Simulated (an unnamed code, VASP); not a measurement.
# NaHO: results and run times by method

The system is a crystal of composition NaHO. A run at the G₀W₀+BSE@PBEsol level (3 atoms, 5×5×5 k mesh) took 3.0 min in VASP, with 1 MPI rank on an Intel Xeon 6975P-C (Granite Rapids).

Cell: 3 atoms, space group R3m, edges of 3.361 Å, angles of 69.1°, 10.65 Å³ per atom. Single points, computed with VASP 6.6.1. Settings: no spin polarisation.

| Method | Basis | k mesh | Gap (eV) | Lowest direct exciton (eV) | Pressure (GPa) | Largest force (eV/Å) | Wall time | Hardware | Notes |
| --- | --- | --- | --- | --- | --- | --- | --- | --- | --- |
| PBE | PAW (H_GW, Na_sv_GW, O_GW), 500 eV | 5×5×5 | 3.31 | – | – | 0.104 | 7.5 s | 1 MPI rank, AMD EPYC 9R14 (Zen 4) | also forces and stress |
| r²SCAN | PAW (H, Na_pv, O), 660 eV | 6×6×6 | 4.01 | – | −3.8 | 0.260 | 48 s | 1 MPI rank, AMD EPYC 7R13 (Zen 3) | also forces and stress |
| G₀W₀@PBEsol | PAW (H_GW, Na_sv_GW, O_GW), 450 eV | 4×4×4 | 5.93 | – | – | – | 55 s | 1 MPI rank, Intel Xeon Platinum 8488C (Sapphire Rapids) | 50 bands; screening to 100 eV; PRECFOCK = Fast |
| QSGW@PBEsol | PAW (H_GW, Na_sv_GW, O_GW), 500 eV | 5×5×5 | 8.19 | – | – | – | 27 min | 1 MPI rank, AMD EPYC 9R14 (Zen 4) | 50 bands; screening to 100 eV; 4 iterations; PRECFOCK = Fast |
| evGW₀@PBE | PAW (H_GW, Na_sv_GW, O_GW), 500 eV | 4×4×4 | 6.71 | – | – | – | 7.0 min | 1 MPI rank, Intel Xeon Platinum 8488C (Sapphire Rapids) | 149 bands; screening to 120 eV; 4 iterations; PRECFOCK = Fast |
| G₀W₀+BSE@PBEsol | PAW (H_GW, Na_sv_GW, O_GW), 500 eV | 5×5×5 | 6.10 | 4.86 | – | – | 3.0 min | 1 MPI rank, Intel Xeon 6975P-C (Granite Rapids) | 86 bands; screening to 150 eV; BSE over 4 filled and 6 empty bands; PRECFOCK = Fast in GW |

No ratio to PBE is drawn for the higher levels, since the runs differ in hardware or settings. The 5.93 eV of G₀W₀@PBEsol is a quasiparticle gap; its starting point has 3.22 eV. The exciton of G₀W₀+BSE@PBEsol is to be compared with that run's direct quasiparticle gap of 6.10 eV. The time of r²SCAN includes a first step with PBE, which took 9.8 s. Of the 3.0 min for G₀W₀+BSE@PBEsol, the GW step itself took 2.2 min and the BSE step took 25 s.

Another cell: 3 atoms, space group R3m, edges of 3.276 Å, angles of 69°, 9.85 Å³ per atom. Single points, run with the unnamed code. Settings: no spin polarisation. Each run used 2 threads of an Arm Neoverse V2.

| Method | Basis | k mesh | Gap (eV) | Pressure (GPa) | Largest force (eV/Å) | Notes |
| --- | --- | --- | --- | --- | --- | --- |
| PBE | PAW, 420 eV | 8×8×8 | 3.63 | 3.3 | 0.425 | also forces, stress, bands on a path and fields on a grid |
| r²SCAN | PAW, 500 eV | 8×8×8 | 4.33 | 0.0 | 0.002 | also forces, stress and bands on a path |
| HF | PAW, 420 eV | 6×6×6 | 14.23 | −0.8 | 1.494 | also forces, stress, bands on a path and fields on a grid |
| HSE06 | PAW, 420 eV | 6×6×6 | 5.40 | 0.7 | 0.201 | also forces, stress and bands on a path |
| G₀W₀@PBE | PAW, 420 eV | 6×6×6 | 6.55 | – | – | 218 empty bands; screening to 220 eV; contour deformation |

No ratio to PBE is drawn for r²SCAN, HSE06 or G₀W₀@PBE, since the runs differ in settings. The 6.55 eV of G₀W₀@PBE is a quasiparticle gap; its starting point has 3.63 eV.

Starting cell: 3 atoms, space group R3m, edges of 3.368 Å, angles of 68.8°, 10.67 Å³ per atom. Relaxations of cell and atoms, computed with the unnamed code. Settings: an 8×8×8 k mesh; no spin polarisation. Each one ran with 2 threads of an Arm Neoverse V2.

| Method | Basis | Relaxed volume (Å³/atom) | Gap (eV) |
| --- | --- | --- | --- |
| LDA | PAW, 420 eV | 9.16 | 3.61 |
| r²SCAN | PAW, 500 eV | 9.85 | 4.33 |

Starting cell: 3 atoms, space group R3m, edges of 3.276 Å, angles of 69°, 9.85 Å³ per atom. Relaxation of cell and atoms, run with the unnamed code. Settings: plane waves to 420 eV with PAW; a 6×6×6 k mesh; no spin polarisation. HSE06 result: relaxed volume 10.21 Å³/atom, gap 5.26 eV.

Each step of the G₀W₀+BSE@PBEsol run was launched with `mpirun -np 1 vasp_std > vasp.out`.

Times are wall-clock times, each measured once on a shared host, where other jobs can slow it. Gaps are read on the k mesh, which can miss the band edges. Results belong to these settings; their convergence is not shown here.
